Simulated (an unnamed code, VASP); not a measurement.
# How long does r²SCAN take for AuBF4?

The system is a crystal of composition AuBF4. A relaxation of cell and atoms at the r²SCAN+rVV10 level (6 atoms, 6×6×6 k mesh) needed 2.0 min in the unnamed code, on 2 threads of an Arm Neoverse V2.

Starting cell: 6 atoms, space group I-4, edges of 4.889 Å, angles of 101.4°, 101.4° and 127.2°, 13.89 Å³ per atom. Relaxation of cell and atoms, run with the unnamed code. Further output: fields on a grid. Settings: plane waves to 500 eV with PAW; a 6×6×6 k mesh; no spin polarisation. r²SCAN+rVV10 took 2.0 min on 2 threads of an Arm Neoverse V2. Result: relaxed volume 11.99 Å³/atom, gap 1.35 eV.

The cell is the same as at the start above. Single point with forces and stress, run with VASP 6.6.1. Settings: plane waves to 600 eV with PAW (Au, B, F); a 6×6×6 k mesh; no spin polarisation; PBEsol. Result: gap 1.08 eV, pressure 0.3 GPa, largest force 0.205 eV/Å.

The r²SCAN+rVV10 run was launched with `dft run input.yaml --threads 2 --pin off --max-ram 2211MiB --backend cpu --events-out ev --progress --plain --runs-dir out`.

Times are wall-clock times, each measured once on a host shared with other jobs, which makes it rough. The unnamed code was a development build of December 2026, and later builds may differ in speed. Gaps are read on the k mesh, which can miss the band edges. Results belong to these settings; their convergence is not shown here.
